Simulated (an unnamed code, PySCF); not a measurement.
# C6H10 at 5 levels of theory: results, times and hardware

C6H10 (SMILES C=CC1CC1C) has 16 atoms, and is taken here as neutral and with spin multiplicity 1. A run at the CCSD(T)/def2-SVP level (134 basis functions) finished in 41 s in the unnamed code, on 2 threads of an Arm Neoverse V1.

Neighbour distances: C–C 1.34 to 1.52 Å, C–H 1.09 to 1.10 Å. Single points, computed with the unnamed code. Each one ran with 2 threads of an Arm Neoverse V1.
- PBE0 (def2-SVPD, 200 functions; also forces): 9.0 s; energy −234.16512 hartree, HOMO–LUMO gap 7.10 eV, dipole 0.73 D
- MP2 (def2-TZVPP, 326 functions; 6 frozen orbitals): 15 s; energy −234.06974 hartree, correlation energy −1.00691 hartree
- CCSD(T) (def2-SVP, 134 functions; 6 frozen orbitals): 41 s; energy −233.73940 hartree, correlation energy −0.92736 hartree

No ratio to PBE0/def2-SVPD is drawn for MP2/def2-TZVPP or CCSD(T)/def2-SVP, since the runs differ in settings.

Another geometry was used too. Neighbour distances: C–C 1.32 to 1.51 Å, C–H 1.08 to 1.09 Å. NMR calculations, computed with PySCF 2.14.0 (with in-house routines). Settings: density fitting. Each one ran with 1 thread of an Arm Neoverse V1.
- revPBE (aug-cc-pVDZ, 228 functions): mean C shielding 137.4 ppm, mean H shielding 29.58 ppm, HOMO–LUMO gap 5.05 eV
- PBE0 (pcSseg-1, 152 functions; also field gradients): mean C shielding 127.8 ppm, mean H shielding 29.50 ppm, HOMO–LUMO gap 7.34 eV

Neighbour distances: C–C 1.32 to 1.51 Å, C–H 1.08 to 1.09 Å. Single point, run with the unnamed code. Settings: def2-SVP (134 functions); no search from other starts. r²SCAN-D4 took 3.0 s on 2 threads of an Arm Neoverse V1. Result: energy −234.28550 hartree, HOMO–LUMO gap 5.63 eV.

The CCSD(T)/def2-SVP run was launched with `dft run input.yaml --threads 2 --pin off --max-ram 5220MiB --events-out events.jsonl --progress --plain --runs-dir runs`.

Each time is the wall time of a single run on a shared host, where other jobs can slow it. The times of the unnamed code are those of a development build of December 2026. Unless noted, its times include a search for a lower state from other starts. Results belong to these settings; their convergence is not shown here.
